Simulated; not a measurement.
C6H7NO2: results and run times by method

C6H7NO2 (SMILES CNC(=O)C#CC(C)=O) has 16 atoms, and is taken here as neutral and with spin multiplicity 1. A run at the CCSD(T)/def2-SVP level (161 basis functions) finished in 3.3 min, on 2 threads of an Intel Xeon at 2.5 GHz (Skylake/Cascade Lake). Every run below took under five minutes.

Neighbour distances include: C–O 1.21 to 1.22 Å, C–N 1.36 to 1.45 Å, C–C 1.22 to 1.51 Å, N–H 1.01 Å. Single points, computed with an electronic-structure code. Each run used 2 threads of an Intel Xeon at 2.5 GHz (Skylake/Cascade Lake).

Method   Basis                       Energy (hartree)  Correlation energy (hartree)  Wall time  Notes
MP2      def2-TZVPP (377 functions)  −437.18348        −1.61182                      61 s       9 frozen orbitals
CCSD(T)  def2-SVP (161 functions)    −436.48022        −1.40993                      3.3 min    9 frozen orbitals

No cost ratio is given, since the runs differ in settings.

Another geometry was used too. Neighbour distances include: C–O 1.21 Å, C–N 1.35 to 1.44 Å, C–C 1.21 to 1.50 Å, N–H 1.01 Å. Single point, run with an electronic-structure code. Settings: def2-SVP (161 functions); no search from other starts. r²SCAN-D4 took 6.3 s on 2 threads of an Intel Xeon at 2.5 GHz (Skylake/Cascade Lake). Result: energy −437.42336 hartree, HOMO–LUMO gap 3.52 eV.

The CCSD(T)/def2-SVP run was launched with:
    dft run input.yaml --threads 2 --pin off --max-ram 5220MiB --events-out events.jsonl --progress --plain --runs-dir runs

Times are wall-clock times, each measured once on a host shared with other jobs, which makes it rough. The program was a development build of December 2026, and later builds may differ in speed. Unless noted, its times include a search for a lower state from other starts. Results belong to these settings; their convergence is not shown here.
